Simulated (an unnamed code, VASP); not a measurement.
# How long does B3LYP take for TaRu?

The system is a crystal of composition TaRu. A relaxation of cell and atoms at the B3LYP level (2 atoms, 5×5×4 k mesh) needed 91 s in the unnamed code, on one NVIDIA H100 GPU and 2 threads of an AMD EPYC 7R13 (Zen 3).

Starting cell: 2 atoms, space group P4/mmm, edges of 3.053, 3.053 and 3.389 Å, angles of 90°, 15.79 Å³ per atom. Relaxations of cell and atoms, computed with the unnamed code. Settings: no spin polarisation.

| Method | Basis | k mesh | Relaxed volume (Å³/atom) | Gap (eV) | Wall time | Hardware | Notes |
| --- | --- | --- | --- | --- | --- | --- | --- |
| PBE | PAW, 420 eV | 9×9×8 | 16.00 | none | 16 s | 2 threads, Intel Xeon at 2.5 GHz (Skylake/Cascade Lake) |  |
| r²SCAN | PAW (an earlier set), 500 eV | 10×10×9 | 15.73 | none | 24 s | 2 threads, Arm Neoverse V1 |  |
| HF | PAW, 420 eV | 5×5×4 | 16.30 | none | 96 s | 1 × NVIDIA H100 + 2 threads, AMD EPYC 7R13 (Zen 3) |  |
| B3LYP | PAW, 420 eV | 5×5×4 | 16.17 | none | 91 s | 1 × NVIDIA H100 + 2 threads, AMD EPYC 7R13 (Zen 3) |  |
| HSE06 | PAW, 420 eV | 5×5×4 | 15.64 | none | 50 s | 1 × NVIDIA H100 + 2 threads, AMD EPYC 7R13 (Zen 3) | also fields on a grid |
| PBE0 | PAW, 420 eV | 5×5×4 | 15.66 | none | 83 s | 1 × NVIDIA H100 + 2 threads, AMD EPYC 7R13 (Zen 3) |  |

No ratio to PBE is drawn for the higher levels, since the runs differ in hardware and settings.

The cell is the same as at the start above. Single points with forces and stress, computed with VASP 6.6.1. Settings: no spin polarisation.

| Method | Basis | k mesh | Gap (eV) | Pressure (GPa) | Hardware | Notes |
| --- | --- | --- | --- | --- | --- | --- |
| PBE | PAW (Ru_pv, Ta_pv), 520 eV | 6×6×6 | none | 2.9 | 1 MPI rank, Intel Xeon Platinum 8559C (Emerald Rapids) | also fields on a grid |
| r²SCAN | PAW (Ru_pv, Ta_pv), 550 eV | 6×6×6 | none | −0.5 | 1 MPI rank, Intel Xeon Platinum 8481C (Sapphire Rapids) |  |
| PBE0 | PAW (Ru_pv, Ta_pv), 400 eV | 4×4×4 | none | −6.1 | 1 MPI rank, Intel Xeon Platinum 8559C (Emerald Rapids) |  |

Each step of the PBE0 (VASP) run was launched with `mpirun -np 1 vasp_std > vasp.out`.

Each time is the wall time of a single run on a host shared with other jobs, which makes it rough. Other jobs may have used the GPU too. The unnamed code was a development build of December 2026, and later builds may differ in speed. The 4×4×4 and 5×5×4 meshes are coarse, and a denser one would cost more. The results hold for the settings shown, and need not be converged.
